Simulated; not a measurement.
# The cost of calculations on CH5NSSn

CH5NSSn (SMILES [NH2][SnH]1[CH2][S]1) has 9 atoms, and is taken here as neutral and with spin multiplicity 1. A run at the CCSD(T)/def2-TZVPP level (224 basis functions) needed 2.4 min, on 4 threads of an Arm Neoverse V1. Every run below took under five minutes.

Neighbour distances include: Sn–S 2.39 Å, Sn–N 2.01 Å, Sn–C 2.10 Å, C–S 1.86 Å. Single points, run with an electronic-structure code. Settings: core potential. Each run used 4 threads of an Arm Neoverse V1.

| Method | Basis | Energy (hartree) | Correlation energy (hartree) | HOMO–LUMO gap (eV) | Dipole (D) | Wall time | Notes |
| --- | --- | --- | --- | --- | --- | --- | --- |
| PBE-D4 | def2-TZVPP (224 functions) | −708.10754 | – | 3.52 | 2.10 | 2.4 s | also forces |
| r²SCAN-D4 | def2-TZVPP (224 functions) | −708.39471 | – | 4.00 | 2.19 | 5.5 s | also forces |
| PBE0-D4 | def2-TZVPP (224 functions) | −708.15504 | – | 5.63 | – | 3.1 s |  |
| ωB97M-V | def2-TZVPP (224 functions) | −708.27797 | – | 9.57 | 2.19 | 12 s | also forces |
| ωB97X-V | def2-TZVPP (224 functions) | −708.28434 | – | 9.92 | – | 8.0 s |  |
| B2PLYP | def2-TZVPP (224 functions) | −707.97530 | – | – | – | 5.5 s | 11 frozen orbitals |
| MP2 | def2-QZVPP (416 functions) | −707.29847 | −1.14653 | – | – | 18 s | 11 frozen orbitals |
| CCSD(T) | def2-TZVPP (224 functions) | −707.08708 | −0.95310 | – | – | 2.4 min | 11 frozen orbitals |

At the same numerical settings on the same kind of machine, r²SCAN-D4/def2-TZVPP took about 2.3 times as long as PBE-D4/def2-TZVPP, and ωB97M-V/def2-TZVPP about 5.0 times. No ratio to PBE-D4/def2-TZVPP is drawn for the other higher levels, since the runs differ in settings.

The CCSD(T)/def2-TZVPP run was launched with `dft run in.yaml --threads 4 --pin off --events-out ev --progress --plain --max-ram 10444MiB`.

Each time is the wall time of a single run on a host shared with other jobs, which makes it rough. The times of the program are those of a development build of December 2026. Unless noted, its times include a search for a lower state from other starts. The results hold for the settings shown, and need not be converged.
